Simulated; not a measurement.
# Ca2F at 2 levels of theory: results, times and hardware

The system is a crystal of composition Ca2F. A relaxation of cell and atoms at the r²SCAN level (6 atoms, 4×4×4 k mesh) finished in 5.0 min, on 1 thread of an Arm Neoverse V1. Every run below took under ten minutes.

Starting cell: 6 atoms, space group Pnnm, edges of 5.619, 6.858 and 4.281 Å, angles of 90°, 27.49 Å³ per atom. Relaxations of cell and atoms, run with an electronic-structure code. Settings: a 4×4×4 k mesh; no spin polarisation.
- PBE (plane waves to 420 eV with PAW): 1.7 min on 1 thread of an Arm Neoverse V2; relaxed volume 27.56 Å³/atom, no gap
- r²SCAN (plane waves to 500 eV with PAW): 5.0 min on 1 thread of an Arm Neoverse V1; relaxed volume 27.26 Å³/atom, no gap

No ratio is drawn from the two times, since the runs differ in hardware and settings.

The r²SCAN run was launched with `dft run input.yaml --threads 1 --pin off --max-ram 3072MiB --backend cpu --events-out ev --progress --plain --runs-dir out`.

Times are wall-clock times, each measured once on a shared host, where other jobs can slow it. The program was a development build of December 2026, and later builds may differ in speed. The results hold for the settings shown, and need not be converged.
